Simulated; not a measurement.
# MgF2 at 13 levels of theory: results, times and hardware

MgF2 (SMILES [F][Mg][F]) has 3 atoms, and is taken here as neutral and with spin multiplicity 3, which need not be its ground state. A run at the full CI/STO-3G level (19 basis functions) finished in 26 s, on 1 thread of an Arm Neoverse V1. Every run below took under a minute.

Neighbour distances: Mg–F 1.70 Å. Single points, run with an electronic-structure code. Settings: STO-3G (19 functions); unrestricted. Hardware for each run: 1 thread of an Arm Neoverse V1.

| Method | Energy (hartree) | Correlation energy (hartree) | Wall time | Notes |
| --- | --- | --- | --- | --- |
| BLYP | −394.07134 | – | 29 s |  |
| revPBE | −394.04456 | – | 29 s |  |
| HF | −392.96813 | – | 0.38 s |  |
| B3LYP | −394.12630 | – | 16 s |  |
| BHLYP | −394.06793 | – | 9.9 s |  |
| CAM-B3LYP | −394.02999 | – | 7.5 s |  |
| B2PLYP | −393.78539 | – | 24 s | 3 frozen orbitals |
| MP2 | −393.00871 | −0.04058 | 0.93 s | 3 frozen orbitals |
| RPA@PBE | −393.17757 | −0.28298 | 51 s | 3 frozen orbitals |
| CCSD(T) | −393.02222 | −0.05409 | 1.4 s | 3 frozen orbitals |
| CCSDT | −393.02734 | −0.05922 | 7.5 s | 3 frozen orbitals |
| CCSDT(Q) | −393.03405 | −0.06592 | 13 s | 3 frozen orbitals |
| full CI | −393.02879 | – | 26 s | 3 frozen orbitals |

No ratio to BLYP is drawn for the higher levels, because of different settings or searches for a lower state. CCSDT(Q) lies 11.83 millihartree below CCSD(T). The T1 diagnostic reaches 0.098, so coupled cluster is less dependable here than usual.

The full CI run was launched with `dft run job.yaml --threads 1 --pin off --max-ram 2610MiB --events-out events.jsonl --progress --plain --runs-dir runs`.

Each time is the wall time of a single run on a shared host, where other jobs can slow it. The times of the program are those of a development build of December 2026. Unless noted, its times include a search for a lower state from other starts. Results belong to these settings; their convergence is not shown here.
